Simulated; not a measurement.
# Timings for CH3ClSi2: PBE, CCSD(T) and more

CH3ClSi2 has 7 atoms, and is taken here as neutral and with spin multiplicity 1. A run at the CCSD(T)/def2-TZVPP level (199 basis functions) needed 49 s, on 2 threads of an Arm Neoverse V2. Every run below took under a minute.

Neighbour distances: Si–Cl 2.14 to 2.62 Å, Si–C 1.73 to 1.79 Å, Si–H 1.48 Å, C–H 1.08 Å. Single points, run with an electronic-structure code. Settings: def2-TZVPP (199 functions). Each one ran with 2 threads of an Arm Neoverse V2.

| Method | Energy (hartree) | Correlation energy (hartree) | HOMO–LUMO gap (eV) | Wall time | Notes |
| --- | --- | --- | --- | --- | --- |
| PBE-D4 | −1078.59610 | – | – | 2.5 s |  |
| r²SCAN-D4 | −1079.01945 | – | – | 5.5 s |  |
| B3LYP-D4 | −1079.19627 | – | – | 3.4 s |  |
| PBE0-D4 | −1078.68923 | – | 5.19 | 3.8 s |  |
| ωB97M-V | −1079.05176 | – | – | 11 s |  |
| CCSD(T) | −1077.65648 | −0.64763 | – | 49 s | 16 frozen orbitals |

On like hardware and at like settings, r²SCAN-D4 took about 2.2 times as long as PBE-D4, ωB97M-V about 4.5 times and CCSD(T) about 20 times.

The CCSD(T) run was launched with `dft run in.yaml --threads 2 --pin off --events-out ev --progress --plain --max-ram 4352MiB`.

Times are wall-clock times, each measured once on a host shared with other jobs, which makes it rough. The times of the program are those of a development build of December 2026. Unless noted, its times include a search for a lower state from other starts. Results belong to these settings; their convergence is not shown here.
